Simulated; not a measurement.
# Timings for GeP3H5: r²SCAN, CCSD(T) and more

GeP3H5 (SMILES P[PH]#[Ge][PH2]) has 9 atoms, and is taken here as neutral and with spin multiplicity 1. A run at the CCSD(T)/def2-SVP level (111 basis functions) took 15 s, on 2 threads of an AMD EPYC 7R43 (Zen 3). Every run below took under a minute.

Neighbour distances: Ge–P 2.44 to 2.46 Å, P–P 2.27 Å, P–H 1.44 to 1.48 Å. Single points, run with an electronic-structure code. Each run used 2 threads of an AMD EPYC 7R43 (Zen 3).
- MP2 (def2-TZVPP, 244 functions; 24 frozen orbitals): 12 s; energy −3101.22013 hartree, correlation energy −0.71175 hartree
- CCSD(T) (def2-SVP, 111 functions; 24 frozen orbitals): 15 s; energy −3100.54791 hartree, correlation energy −0.66234 hartree

No ratio is drawn from the two times, since the runs differ in settings.

Another geometry was used too. Neighbour distances: Ge–P 2.35 to 2.38 Å, P–P 2.17 Å, P–H 1.39 to 1.40 Å. Single point, run with an electronic-structure code. Settings: def2-SVP (111 functions); no search from other starts. r²SCAN-D4 took 2.8 s on 2 threads of an AMD EPYC 7R43 (Zen 3). Result: energy −3103.38668 hartree, HOMO–LUMO gap 1.70 eV.

The CCSD(T)/def2-SVP run was launched with `dft run input.yaml --threads 2 --pin off --max-ram 4350MiB --events-out events.jsonl --progress --plain --runs-dir runs`.

Times are wall-clock times, each measured once on a shared host, where other jobs can slow it. The program was a development build of December 2026, and later builds may differ in speed. Unless noted, its times include a search for a lower state from other starts. The results hold for the settings shown, and need not be converged.
